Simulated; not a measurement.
# What PBEsol and HSE06 cost for Cd48AsSe47

The system is a supercell of composition Cd48AsSe47 with a charge of +1 per cell. A run at the HSE06 level (96 atoms, 1×1×1 shifted k mesh) took 10 min, on one NVIDIA GB300 GPU and 8 threads of an Arm Neoverse V2.

Cell: 96 atoms, edges of 12.907, 14.903 and 14.042 Å, angles of 90°, 28.13 Å³ per atom. Single point with forces, populations and analysis of states, run with an electronic-structure code. Settings: plane waves to 420 eV with PAW; a 1×1×1 shifted k mesh; spin-polarised; symmetry off. HSE06 took 10 min on one NVIDIA GB300 GPU and 8 threads of an Arm Neoverse V2. Result: largest force 0.457 eV/Å.

At one k point in this cell, the results of HSE06 may be off.

Starting cell: 96 atoms, edges of 12.907, 14.903 and 14.042 Å, angles of 90°, 28.13 Å³ per atom. Its atoms' positions may differ from those above. Relaxation of the atoms, run with an electronic-structure code. Further output: populations. Settings: plane waves to 420 eV with PAW; a 1×1×1 shifted k mesh; spin-polarised; symmetry off. PBEsol took 32 s on one NVIDIA GB300 GPU and 8 threads of an Arm Neoverse V2. Result: gap 0.05 eV, net moment 1.82 μB.

The HSE06 run was launched with `dft run in.yaml --threads 8 --pin off --max-ram 118750MiB --runs-dir r --events-out ev --progress --plain --backend cuda --devices 0,`.

Times are wall-clock times, each measured once on a shared host, where other jobs can slow it. Other jobs may have used the GPU too. The program was a development build of December 2026, and later builds may differ in speed. With spin, its times can include a search for a lower state. Gaps lie between the cell's highest filled and lowest empty level on the k mesh. Results belong to these settings; their convergence is not shown here.
